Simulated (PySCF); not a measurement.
How long does PBE0 take for C8H16O2?

C8H16O2 (SMILES CC(=O)OC(C)CC(C)C) has 26 atoms, and is taken here as neutral and with spin multiplicity 1. An NMR calculation at the PBE0/6-31G-J level (184 basis functions) needed 34 s in PySCF, on 1 thread of an Intel Xeon 6975P-C (Granite Rapids). Every run below took under a minute.

Neighbour distances: C–O 1.20 to 1.44 Å, C–C 1.51 to 1.53 Å, C–H 1.09 to 1.10 Å. NMR calculation, run with PySCF 2.14.0 (with in-house routines). Settings: 6-31G* (172 functions); density fitting. B3LYP took 26 s on 1 thread of an Intel Xeon 6975P-C (Granite Rapids). Result: mean C shielding 143.5 ppm, mean H shielding 30.88 ppm, HOMO–LUMO gap 7.80 eV.

Another geometry was used too. Neighbour distances: C–O 1.20 to 1.45 Å, C–C 1.51 to 1.54 Å, C–H 1.09 to 1.10 Å. NMR calculation, computed with PySCF 2.14.0 (with in-house routines). Settings: 6-31G-J (184 functions); density fitting. PBE0 took 34 s on 1 thread of an Intel Xeon 6975P-C (Granite Rapids). Result: mean C shielding 140.1 ppm, mean H shielding 31.16 ppm, HOMO–LUMO gap 8.22 eV.

Each time is the wall time of a single run on a shared host, where other jobs can slow it. The results hold for the settings shown, and need not be converged.
